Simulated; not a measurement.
# What r²SCAN and CCSD(T) cost for C3H6BNOSi

C3H6BNOSi (SMILES Bc1coc([SiH3])n1) has 13 atoms, and is taken here as neutral and with spin multiplicity 1. A run at the CCSD(T)/def2-SVP level (132 basis functions) finished in 12 s, on 2 threads of an Intel Xeon 6975P-C (Granite Rapids). Every run below took under a minute.

Neighbour distances include: Si–C 1.88 Å, C–O 1.34 to 1.40 Å, C–N 1.29 to 1.40 Å, C–C 1.38 Å. Single points, computed with an electronic-structure code. Each one ran with 2 threads of an Intel Xeon 6975P-C (Granite Rapids).

| Method | Basis | Energy (hartree) | Correlation energy (hartree) | Wall time | Notes |
| --- | --- | --- | --- | --- | --- |
| MP2 | def2-TZVPP (312 functions) | −561.21921 | −1.11618 | 11 s | 11 frozen orbitals |
| CCSD(T) | def2-SVP (132 functions) | −560.68454 | −0.99490 | 12 s | 11 frozen orbitals |

No ratio is drawn from the two times, since the runs differ in settings.

Another geometry was used too. Neighbour distances include: Si–C 1.88 Å, C–O 1.34 to 1.36 Å, C–N 1.29 to 1.38 Å, C–C 1.38 Å. Single point, computed with an electronic-structure code. Settings: def2-SVP (132 functions); no search from other starts. r²SCAN-D4 took 1.6 s on 2 threads of an Intel Xeon 6975P-C (Granite Rapids). Result: energy −561.72827 hartree, HOMO–LUMO gap 4.26 eV.

The CCSD(T)/def2-SVP run was launched with `dft run input.yaml --threads 2 --pin off --max-ram 5220MiB --events-out events.jsonl --progress --plain --runs-dir runs`.

Each time is the wall time of a single run on a host shared with other jobs, which makes it rough. The program was a development build of December 2026, and later builds may differ in speed. Unless noted, its times include a search for a lower state from other starts. The results hold for the settings shown, and need not be converged.
